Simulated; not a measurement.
# What PBE and r²SCAN cost for Li2ZnF4

The system is a crystal of composition Li2ZnF4. A run at the r²SCAN level (7 atoms, 8×6×4 k mesh) finished in 19 s, on 1 thread of an Intel Xeon 6975P-C (Granite Rapids), building on an earlier run. Every run below took under five minutes.

Cell: 7 atoms, space group Pmm2, edges of 3.431, 3.956 and 6.194 Å, angles of 90°, 12.01 Å³ per atom. Single points, computed with an electronic-structure code. Settings: an 8×6×4 k mesh; no spin polarisation. Each run used 1 thread of an Intel Xeon 6975P-C (Granite Rapids).

| Method | Basis | Gap (eV) | Pressure (GPa) | Wall time | Notes |
| --- | --- | --- | --- | --- | --- |
| PBE | PAW, 420 eV | 4.22 | 0.0 | 84 s | also forces, stress, bands on a path, DOS, Bader charges, populations and fields on a grid |
| r²SCAN | PAW, 500 eV | 4.81 | – | 19 s | started from an earlier run; also analysis of states |

No ratio is drawn from the two times, since the runs differ in settings.

The r²SCAN run was launched with `dft run input.yaml --threads 1 --pin off --max-ram 2560MiB --backend cpu --events-out ev --progress --plain --runs-dir out`.

Each time is the wall time of a single run on a host shared with other jobs, which makes it rough. The program was a development build of December 2026, and later builds may differ in speed. Gaps are read on the k mesh, which can miss the band edges. Results belong to these settings; their convergence is not shown here.
